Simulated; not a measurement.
# KThO2 at 3 levels of theory: results, times and hardware

The system is a crystal of composition KThO2. A run at the r²SCAN level (4 atoms, 10×10×10 k mesh) needed 17 s, on 2 threads of an Intel Xeon Platinum 8375C (Ice Lake).

Cell: 4 atoms, space group R-3m, edges of 9.009 Å, angles of 24.4°, 27.34 Å³ per atom. Single points with forces, stress and populations, computed with an electronic-structure code. Settings: a 10×10×10 k mesh; no spin polarisation. Each one ran with 2 threads of an Intel Xeon Platinum 8375C (Ice Lake).

| Method | Basis | Gap (eV) | Pressure (GPa) | Largest force (eV/Å) | Wall time | Notes |
| --- | --- | --- | --- | --- | --- | --- |
| LDA | PAW, 420 eV | none | −3.8 | 0.442 | 7.7 s |  |
| PBEsol | PAW, 420 eV | none | −2.2 | 0.256 | 7.8 s |  |
| r²SCAN | PAW, 500 eV | none | −0.5 | 0.086 | 17 s | also fields on a grid |

No ratio to LDA is drawn for r²SCAN, since the runs differ in settings.

The r²SCAN run was launched with `dft run input.yaml --threads 2 --pin off --max-ram 3072MiB --backend cpu --events-out ev --progress --plain --runs-dir out`.

Each time is the wall time of a single run on a shared host, where other jobs can slow it. The times of the program are those of a development build of December 2026. The results hold for the settings shown, and need not be converged.
